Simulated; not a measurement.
# C4H3BF2O2: results and run times by method

C4H3BF2O2 (SMILES FB(F)Oc1ccco1) has 12 atoms, and is taken here as neutral and with spin multiplicity 3, which need not be its ground state. A run at the PBE0/def2-SVPD level (216 basis functions) finished in 16 s, on 4 threads of an Arm Neoverse V2.

Neighbour distances include: C–O 1.34 to 1.36 Å, B–F 1.31 to 1.32 Å, B–O 1.35 Å, C–C 1.36 to 1.43 Å. Single point, computed with an electronic-structure code. Settings: def2-SVPD (216 functions); unrestricted. PBE0 took 16 s on 4 threads of an Arm Neoverse V2. Result: energy −528.28387 hartree.

Another geometry was used too. Neighbour distances include: C–O 1.34 to 1.36 Å, B–F 1.32 to 1.33 Å, B–O 1.32 Å, C–C 1.36 to 1.42 Å. Single point, run with an electronic-structure code. Settings: def2-SVP (141 functions); unrestricted; no search from other starts. r²SCAN-D4 took 4.2 s on 4 threads of an Arm Neoverse V2. Result: energy −528.55310 hartree.

The PBE0/def2-SVPD run was launched with `dft run input.yaml --threads 4 --pin off --max-ram 7830MiB --events-out events.jsonl --progress --plain --runs-dir runs`.

Times are wall-clock times, each measured once on a host shared with other jobs, which makes it rough. The program was a development build of December 2026, and later builds may differ in speed. Unless noted, its times include a search for a lower state from other starts. The results hold for the settings shown, and need not be converged.
